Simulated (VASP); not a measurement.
# Mg2Si2P3: results and run times by method

The system is a supercell of composition Mg2Si2P3. A run at the r²SCAN level (7 atoms, 4×4×4 shifted k mesh) finished in 6.4 min in VASP, with 1 MPI rank on an Intel Xeon. Every run below took under ten minutes.

Cell: 7 atoms, edges of 5.800, 5.800 and 6.558 Å, angles of 63.8°, 63.8° and 90°, 24.59 Å³ per atom. Single point with forces and stress, run with VASP 6.6.1. Settings: plane waves to 520 eV with PAW (Mg, P, Si); a 3×3×3 k mesh; no spin polarisation. PBE took 76 s with 1 MPI rank on an AMD EPYC (Zen 5). Result: no gap, pressure −1.5 GPa, largest force 0.054 eV/Å.

Another structure of this composition: 7 atoms, edges of 5.796, 5.998 and 6.556 Å, angles of 60.3°, 61.4° and 89.2°, 23.74 Å³ per atom. Single point with forces and stress, run with VASP 6.6.1. Settings: plane waves to 580 eV with PAW (Mg, P, Si); a 4×4×4 shifted k mesh; no spin polarisation. r²SCAN took 6.4 min with 1 MPI rank on an Intel Xeon. Result: no gap, pressure −0.6 GPa, largest force 2.297 eV/Å.

The forces show that the atoms are well away from equilibrium. The time of r²SCAN includes a first step with PBE, which took 1.9 min.

Each step of the r²SCAN run was launched with `mpirun -np 1 vasp_std > vasp.out`.

Times are wall-clock times, each measured once on a shared host, where other jobs can slow it. Results belong to these settings; their convergence is not shown here.
